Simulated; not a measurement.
# Ti15 at 3 levels of theory: results, times and hardware

The system is a supercell of composition Ti15. A run at the r²SCAN level (15 atoms, 4×4×2 k mesh) finished in 3.9 s, on one NVIDIA H100 GPU and 2 threads of an AMD EPYC 7R13 (Zen 3).

Cell: 15 atoms, edges of 5.879, 5.879 and 9.297 Å, angles of 90°, 90° and 120°, 18.55 Å³ per atom. Single points with forces, run with an electronic-structure code. Settings: a 4×4×2 k mesh; no spin polarisation. Each run used one NVIDIA H100 GPU and 2 threads of an AMD EPYC 7R13 (Zen 3).
- LDA (plane waves to 420 eV with PAW (an earlier set)): 3.5 s; no gap, largest force 0.113 eV/Å
- PBEsol (plane waves to 420 eV with PAW (an earlier set)): 3.3 s; no gap, largest force 0.062 eV/Å
- r²SCAN (plane waves to 500 eV with PAW (an earlier set)): 3.9 s; no gap, largest force 0.019 eV/Å

No ratio to LDA is drawn for r²SCAN, since the runs differ in settings.

Times are wall-clock times, each measured once on a host shared with other jobs, which makes it rough. Other jobs may have used the GPU too. The program was a development build of December 2026, and later builds may differ in speed. The results hold for the settings shown, and need not be converged.
